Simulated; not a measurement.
# What PBE and CCSD(T) cost for Be7

Be7 has 7 atoms, and is taken here as neutral and with spin multiplicity 1. A run at the CCSD(T)/def2-TZVPP level (133 basis functions) needed 19 s, on 4 threads of an Arm Neoverse V1, building on an earlier run. Every run below took under a minute.

Neighbour distances: Be–Be 1.91 to 2.35 Å. Single points, computed with an electronic-structure code. Settings: no search from other starts; started from an earlier run. Each one ran with 4 threads of an Arm Neoverse V1.

| Method | Basis | Energy (hartree) | Correlation energy (hartree) | HOMO–LUMO gap (eV) | Dipole (D) | Wall time | Notes |
| --- | --- | --- | --- | --- | --- | --- | --- |
| LDA | def2-TZVP (133 functions) | −101.60029 | – | 0.68 | – | 0.65 s |  |
| PBE | def2-TZVP (133 functions) | −102.81438 | – | 0.71 | – | 1.1 s |  |
| r²SCAN | def2-TZVP (133 functions) | −102.95264 | – | 0.84 | 0.03 | 2.5 s | also forces |
| HF | def2-TZVP (133 functions) | −102.17011 | – | 5.97 | – | 0.45 s |  |
| BHLYP | def2-TZVP (133 functions) | −102.93774 | – | 3.40 | – | 1.6 s |  |
| LC-ωPBE | def2-TZVP (133 functions) | −102.83133 | – | 5.72 | – | 1.6 s |  |
| PBE0 | def2-TZVP (133 functions) | −102.83832 | – | 2.04 | – | 1.3 s |  |
| MP2 | def2-TZVP (133 functions) | −102.71070 | −0.54059 | – | – | 1.0 s | no frozen orbitals |
| RPA@PBE | def2-TZVP (133 functions) | −103.14782 | −1.01916 | – | – | 2.2 s | no frozen orbitals |
| CCSD(T) | def2-TZVPP (133 functions) | −102.78970 | −0.61959 | – | – | 19 s | no frozen orbitals |

No ratio to PBE/def2-TZVP is drawn for the higher levels, because of different settings or a start from an earlier run.

The CCSD(T)/def2-TZVPP run was launched with `dft run in.yaml --threads 4 --pin off --events-out ev --progress --plain --max-ram 3916MiB`.

Each time is the wall time of a single run on a shared host, where other jobs can slow it. The times of the program are those of a development build of December 2026. The results hold for the settings shown, and need not be converged.
